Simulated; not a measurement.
# Si127Se at 2 levels of theory: results, times and hardware

The system is a supercell of composition Si127Se. A run at the HSE06 level (128 atoms, 1×1×1 shifted k mesh) took 86 s, on one NVIDIA GB300 GPU and 8 threads of an Arm Neoverse V2. Every run below took under five minutes.

Cell: 128 atoms, edges of 15.366 Å, angles of 60°, 20.04 Å³ per atom. Single point with forces, populations and analysis of states, computed with an electronic-structure code. Settings: plane waves to 420 eV with PAW; a 1×1×1 shifted k mesh; no spin polarisation; symmetry off. HSE06 took 86 s on one NVIDIA GB300 GPU and 8 threads of an Arm Neoverse V2. Result: largest force 0.073 eV/Å.

At one k point in this cell, the results of HSE06 may be off.

Starting cell: 128 atoms, edges of 15.366 Å, angles of 60°, 20.04 Å³ per atom. Its atoms' positions may differ from those above. Relaxation of the atoms, run with an electronic-structure code. Further output: populations. Settings: plane waves to 420 eV with PAW; a 1×1×1 shifted k mesh; no spin polarisation; symmetry off. PBEsol took 17 s on one NVIDIA GB300 GPU and 8 threads of an Arm Neoverse V2. Result: gap 0.37 eV.

The HSE06 run was launched with `dft run in.yaml --threads 8 --pin off --max-ram 118750MiB --runs-dir r --events-out ev --progress --plain --backend cuda --devices 0,`.

Each time is the wall time of a single run on a host shared with other jobs, which makes it rough. Other jobs may have used the GPU too. The times of the program are those of a development build of December 2026. Gaps lie between the cell's highest filled and lowest empty level on the k mesh. The results hold for the settings shown, and need not be converged.
